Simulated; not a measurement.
# C6H5FSe at 3 levels of theory: results, times and hardware

C6H5FSe (SMILES Fc1cccc([SeH])c1) has 13 atoms, and is taken here as neutral and with spin multiplicity 1. A run at the CCSD(T)/def2-SVP level (155 basis functions) needed 81 s, on 2 threads of an Intel Xeon at 2.7 GHz. Every run below took under five minutes.

Neighbour distances include: C–Se 1.92 Å, C–F 1.35 Å, C–C 1.40 to 1.41 Å, Se–H 1.48 Å. Single points, computed with an electronic-structure code. Each one ran with 2 threads of an Intel Xeon at 2.7 GHz.

| Method | Basis | Energy (hartree) | Correlation energy (hartree) | Wall time | Notes |
| --- | --- | --- | --- | --- | --- |
| MP2 | def2-TZVPP (335 functions) | −2730.97346 | −1.46250 | 25 s | 16 frozen orbitals |
| CCSD(T) | def2-SVP (155 functions) | −2730.11758 | −1.27901 | 81 s | 16 frozen orbitals |

No cost ratio is given, since the runs differ in settings.

Another geometry was used too. Neighbour distances include: C–Se 1.95 Å, C–F 1.35 Å, C–C 1.38 to 1.39 Å, Se–H 1.45 Å. Single point, computed with an electronic-structure code. Settings: def2-SVP (155 functions); no search from other starts. r²SCAN-D4 took 3.6 s on 2 threads of an Intel Xeon at 2.7 GHz. Result: energy −2732.31456 hartree, HOMO–LUMO gap 4.25 eV.

The CCSD(T)/def2-SVP run was launched with `dft run input.yaml --threads 2 --pin off --max-ram 5220MiB --events-out events.jsonl --progress --plain --runs-dir runs`.

Times are wall-clock times, each measured once on a shared host, where other jobs can slow it. The program was a development build of December 2026, and later builds may differ in speed. Unless noted, its times include a search for a lower state from other starts. Results belong to these settings; their convergence is not shown here.
